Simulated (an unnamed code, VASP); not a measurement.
The cost of calculations on Ta22

The system is an interface cell of composition Ta22. A relaxation of the atoms and part of the cell at the r²SCAN+rVV10 level (22 atoms, 12×6×4 k mesh) needed 21 min in the unnamed code, on 4 threads of an AMD EPYC 7R13 (Zen 3).

Starting cell: 22 atoms, edges of 3.295, 7.367 and 16.589 Å, angles of 90°. Relaxation of the atoms and part of the cell, run with the unnamed code. Further output: fields on a grid. Settings: plane waves to 500 eV with PAW (an earlier set); a 12×6×4 k mesh; no spin polarisation. r²SCAN+rVV10 took 21 min on 4 threads of an AMD EPYC 7R13 (Zen 3). Result: no gap.

Another structure of this composition: 22 atoms, edges of 3.253, 7.273 and 16.387 Å, angles of 90°. Single point with forces, stress and fields on a grid, computed with VASP 6.6.1. Settings: plane waves to 400 eV with PAW (Ta_pv); an 8×4×3 k mesh; no spin polarisation; LDA. Result: no gap, largest force 0.047 eV/Å.

The r²SCAN+rVV10 run was launched with:
    dft run input.yaml --threads 4 --pin off --max-ram 12288MiB --backend cpu --events-out ev --progress --plain --runs-dir out

Times are wall-clock times, each measured once on a host shared with other jobs, which makes it rough. The unnamed code was a development build of December 2026, and later builds may differ in speed. The results hold for the settings shown, and need not be converged.
